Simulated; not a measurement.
C4H8O2Si: results and run times by method

C4H8O2Si (SMILES O=CC1([SiH3])CCO1) has 15 atoms, and is taken here as neutral and with spin multiplicity 1. A run at the CCSD(T)/def2-SVP level (142 basis functions) took 15 s, on 2 threads of an Intel Xeon 6975P-C (Granite Rapids). Every run below took under a minute.

Neighbour distances include: Si–C 1.92 Å, C–O 1.20 to 1.44 Å, C–C 1.50 to 1.54 Å, Si–H 1.49 Å. Single points, run with an electronic-structure code. Each one ran with 2 threads of an Intel Xeon 6975P-C (Granite Rapids).

Method   Basis                       Energy (hartree)  Correlation energy (hartree)  Wall time  Notes
MP2      def2-TZVPP (340 functions)  −596.09731        −1.24113                      9.3 s      11 frozen orbitals
CCSD(T)  def2-SVP (142 functions)    −595.49561        −1.09679                      15 s       11 frozen orbitals

No cost ratio is given, since the runs differ in settings.

Another geometry was used too. Neighbour distances include: Si–C 1.93 Å, C–O 1.21 to 1.45 Å, C–C 1.47 to 1.53 Å, Si–H 1.46 Å. Single point, computed with an electronic-structure code. Settings: def2-SVP (142 functions); no search from other starts. r²SCAN-D4 took 1.8 s on 2 threads of an Intel Xeon 6975P-C (Granite Rapids). Result: energy −596.59430 hartree, HOMO–LUMO gap 3.87 eV.

The CCSD(T)/def2-SVP run was launched with:
    dft run input.yaml --threads 2 --pin off --max-ram 5220MiB --events-out events.jsonl --progress --plain --runs-dir runs

Each time is the wall time of a single run on a shared host, where other jobs can slow it. The times of the program are those of a development build of December 2026. Unless noted, its times include a search for a lower state from other starts. The results hold for the settings shown, and need not be converged.
